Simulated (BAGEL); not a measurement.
# C3H3S at 3 levels of theory: results, times and hardware

C3H3S (SMILES [S-]C1C=C1) has 7 atoms, and is taken here with a charge of −1 and with spin multiplicity 1. A run at the B3LYP/cc-pVDZ level (75 basis functions) needed 6.9 s in BAGEL, on 1 thread of an Intel Xeon 6975P-C (Granite Rapids).

Neighbour distances: C–S 1.76 Å, C–C 1.31 to 1.50 Å, C–H 1.07 to 1.10 Å. Single points, run with BAGEL 1.2.2. Settings: cc-pVDZ (75 functions); density fitting with qzvpp-jkfit. Hardware for each run: 1 thread of an Intel Xeon 6975P-C (Granite Rapids).

| Method | Energy (hartree) | HOMO–LUMO gap (eV) | Wall time |
| --- | --- | --- | --- |
| HF | −512.77265 | 10.69 | 1.1 s |
| B3LYP | −514.24515 | 3.81 | 6.9 s |
| PBE0 | −513.95364 | 4.25 | 6.6 s |

No ratio to HF is drawn for B3LYP or PBE0, because of a very short run. The highest filled level lies above zero in at least one run, where the extra charge is then held only by the finite basis.

The B3LYP run was launched with `BAGEL_NUM_THREADS=1 BAGEL input.json > input.out`.

Each time is the wall time of a single run on a shared host, where other jobs can slow it. Results belong to these settings; their convergence is not shown here.
